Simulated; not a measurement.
# NbH3 at 2 levels of theory: results, times and hardware

The system is a crystal of composition NbH3. A run at the r²SCAN level (8 atoms, 6×6×10 k mesh) finished in 97 s, on 1 thread of an Intel Xeon at 2.7 GHz.

Cell: 8 atoms, space group P6_3/m, edges of 4.961, 4.961 and 2.922 Å, angles of 90°, 90° and 120°, 7.79 Å³ per atom. Single points with forces, stress, bands on a path, DOS, Bader charges, populations and fields on a grid, computed with an electronic-structure code. Settings: a 6×6×10 k mesh; no spin polarisation. Each run used 1 thread of an Intel Xeon at 2.7 GHz.
- PBE (plane waves to 420 eV with PAW): 71 s; no gap, pressure 0.0 GPa, largest force 0.000 eV/Å
- r²SCAN (plane waves to 500 eV with PAW): 97 s; no gap, pressure −1.4 GPa, largest force 0.085 eV/Å

No ratio is drawn from the two times, since the runs differ in settings.

The r²SCAN run was launched with `dft run input.yaml --threads 1 --pin off --max-ram 2560MiB --backend cpu --events-out ev --progress --plain --runs-dir out`.

Each time is the wall time of a single run on a shared host, where other jobs can slow it. The program was a development build of December 2026, and later builds may differ in speed. The results hold for the settings shown, and need not be converged.
